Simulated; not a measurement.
# The cost of calculations on C2H9GaTe

C2H9GaTe has 13 atoms, and is taken here as neutral and with spin multiplicity 1. A run at the CCSD(T)/def2-TZVP level (214 basis functions) finished in 5.5 s, on one NVIDIA H100 GPU and 2 threads of an AMD EPYC 7R13 (Zen 3), building on an earlier run. Every run below took under a minute.

Neighbour distances: Ga–Te 2.79 Å, C–Te 2.17 Å, Ga–H 1.59 to 1.60 Å, C–H 1.11 Å. Single points, run with an electronic-structure code. Settings: no search from other starts.

| Method | Basis | Energy (hartree) | Correlation energy (hartree) | HOMO–LUMO gap (eV) | Dipole (D) | Wall time | Hardware | Notes |
| --- | --- | --- | --- | --- | --- | --- | --- | --- |
| PBE-D4 | def2-TZVP (214 functions) | −2274.10161 | – | 4.07 | 4.35 | 4.0 s | 2 threads, AMD EPYC 7R13 (Zen 3) | core potential; started from an earlier run; also forces |
| B97M-V | def2-TZVP (214 functions) | −2274.14349 | – | 4.50 | – | 14 s | 2 threads, AMD EPYC 7R13 (Zen 3) | core potential; started from an earlier run |
| r²SCAN-D4 | def2-TZVP (214 functions) | −2274.55916 | – | 4.49 | – | 6.0 s | 2 threads, AMD EPYC 7R13 (Zen 3) | core potential; started from an earlier run |
| HF | STO-3G (64 functions) | −8528.04716 | – | 11.86 | – | 0.80 s | 2 threads, AMD EPYC 7R13 (Zen 3) |  |
| PBE0-D4 | def2-TZVP (214 functions) | −2274.17640 | – | 5.91 | – | 6.0 s | 2 threads, AMD EPYC 7R13 (Zen 3) | core potential; started from an earlier run |
| ωB97M-V | def2-TZVP (214 functions) | −2274.31028 | – | 9.73 | – | 14 s | 2 threads, AMD EPYC 7R13 (Zen 3) | core potential; started from an earlier run |
| ωB97X-V | def2-TZVP (214 functions) | −2274.29978 | – | 10.05 | – | 13 s | 2 threads, AMD EPYC 7R13 (Zen 3) | core potential; started from an earlier run |
| RPA@PBE | def2-TZVP (214 functions) | −2272.76818 | −1.61193 | – | – | 8.5 s | 2 threads, AMD EPYC 7R13 (Zen 3) | 15 frozen orbitals; core potential; started from an earlier run |
| CCSD(T) | def2-TZVP (214 functions) | −2272.34331 | −1.11944 | – | – | 5.5 s | 1 × NVIDIA H100 + 2 threads, AMD EPYC 7R13 (Zen 3) | 15 frozen orbitals; core potential; started from an earlier run |

No ratio to PBE-D4/def2-TZVP is drawn for the higher levels, since the runs differ in hardware or settings.

The CCSD(T)/def2-TZVP run was launched with `dft run in.yaml --threads 2 --pin off --events-out ev --progress --plain --max-ram 32768MiB --backend cuda --devices 0, --max-vram 18GiB`.

Each time is the wall time of a single run on a host shared with other jobs, which makes it rough. Other jobs may have used the GPU too. The program was a development build of December 2026, and later builds may differ in speed. The results hold for the settings shown, and need not be converged.
